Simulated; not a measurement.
# Timings for CH2ClF3Sn: wPBEh, CCSD(T) and more

CH2ClF3Sn has 8 atoms, and is taken here with a charge of −1 and with spin multiplicity 2. A run at the CCSD(T)/def2-mTZVP level (140 basis functions) needed 3.3 min, on 4 threads of an Arm Neoverse V1.

Neighbour distances: Sn–Cl 2.32 Å, Sn–C 2.20 Å, C–F 1.34 to 1.35 Å, Sn–H 1.70 Å. Single points with forces, computed with an electronic-structure code. Settings: unrestricted; core potential. Hardware for each run: 4 threads of an Arm Neoverse V1.

| Method | Basis | Energy (hartree) | Wall time |
| --- | --- | --- | --- |
| wPBEh | def2-SVPD (164 functions) | −1012.54532 | 18 s |
| r²SCAN+rVV10 | def2-TZVPP (244 functions) | −1013.30672 | 25 s |

No ratio is drawn from the two times, since the runs differ in settings.

Another geometry was used too. Neighbour distances: Sn–Cl 2.13 Å, Sn–C 2.03 Å, C–F 1.23 to 1.24 Å, Sn–H 1.56 Å. The geometry need not be a minimum. Single point, run with an electronic-structure code. Settings: def2-mTZVP (140 functions); unrestricted; core potential. CCSD(T) (18 frozen orbitals) took 3.3 min on 4 threads of an Arm Neoverse V1. Result: energy −1011.17835 hartree, correlation energy −0.97291 hartree.

The CCSD(T)/def2-mTZVP run was launched with `dft run in.yaml --threads 4 --pin off --events-out ev --progress --plain --max-ram 10444MiB`.

Times are wall-clock times, each measured once on a host shared with other jobs, which makes it rough. The program was a development build of December 2026, and later builds may differ in speed. Unless noted, its times include a search for a lower state from other starts. The results hold for the settings shown, and need not be converged.
